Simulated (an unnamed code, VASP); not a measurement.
How long does HSE06 take for Al4Sb3N?

The system is a crystal of composition Al4Sb3N. A run at the HSE06 level (8 atoms, 6×6×2 k mesh) took 89 s in the unnamed code, on one NVIDIA H100 GPU and 2 threads of an AMD EPYC 7R13 (Zen 3).

Cell: 8 atoms, space group P3m1, edges of 4.097, 4.097 and 13.382 Å, angles of 90°, 90° and 120°, 24.31 Å³ per atom. Single points with forces, stress and bands on a path, run with the unnamed code. Settings: no spin polarisation.

Method  Basis        k mesh   Gap (eV)  Pressure (GPa)  Largest force (eV/Å)  Wall time  Hardware                                            Notes
PBE     PAW, 420 eV  12×12×2  none      1.5             0.253                 17 s       2 threads, AMD EPYC 7R13 (Zen 3)
r²SCAN  PAW, 500 eV  12×12×2  none      0.0             0.015                 25 s       2 threads, AMD EPYC 7R13 (Zen 3)                    also fields on a grid
HSE06   PAW, 420 eV  6×6×2    none      −0.4            0.094                 89 s       1 × NVIDIA H100 + 2 threads, AMD EPYC 7R13 (Zen 3)  also fields on a grid

No ratio to PBE is drawn for r²SCAN or HSE06, since the runs differ in hardware or settings.

Starting cell: 8 atoms, space group P3m1, edges of 4.122, 4.122 and 13.517 Å, angles of 90°, 90° and 120°, 24.86 Å³ per atom. Relaxation of cell and atoms, computed with VASP 6.6.1. Settings: plane waves to 660 eV with PAW (Al, N, Sb); a 6×6×2 k mesh; no spin polarisation; r²SCAN. Result: relaxed volume 24.37 Å³/atom, no gap.

r²SCAN includes a first relaxation with PBE.

Each step of the r²SCAN (VASP) run was launched with:
    mpirun -np 1 vasp_std > vasp.out

Times are wall-clock times, each measured once on a shared host, where other jobs can slow it. Other jobs may have used the GPU too. The times of the unnamed code are those of a development build of December 2026. The results hold for the settings shown, and need not be converged.
